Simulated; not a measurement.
# What PBE and PBE0 cost for C22H24Se3Si2

C22H24Se3Si2 has 51 atoms, and is taken here with a charge of −1 and with spin multiplicity 2. A run at the PBE0-D4/def2-TZVP level (1044 basis functions) finished in 20 s, on one NVIDIA H100 GPU and 2 threads of an AMD EPYC 7R13 (Zen 3). Every run below took under a minute.

Neighbour distances: C–Se 1.89 to 1.90 Å, Si–C 1.85 to 1.89 Å, C–C 1.24 to 1.44 Å, C–H 1.10 to 1.11 Å. Single points, computed with an electronic-structure code. Settings: def2-TZVP (1044 functions); unrestricted; no search from other starts; density fitting. Each run used one NVIDIA H100 GPU and 2 threads of an AMD EPYC 7R13 (Zen 3).
- PBE-D4 (started from an earlier run): 17 s; energy −8634.37311 hartree
- PBE0-D4: 20 s; energy −8634.71791 hartree

No ratio is drawn from the two times, since the runs differ in settings.

The PBE0-D4 run was launched with `dft run in.yaml --threads 2 --pin off --events-out ev --progress --plain --max-ram 32768MiB --backend cuda --devices 0, --max-vram 18GiB`.

Each time is the wall time of a single run on a host shared with other jobs, which makes it rough. Other jobs may have used the GPU too. The program was a development build of December 2026, and later builds may differ in speed. The results hold for the settings shown, and need not be converged.
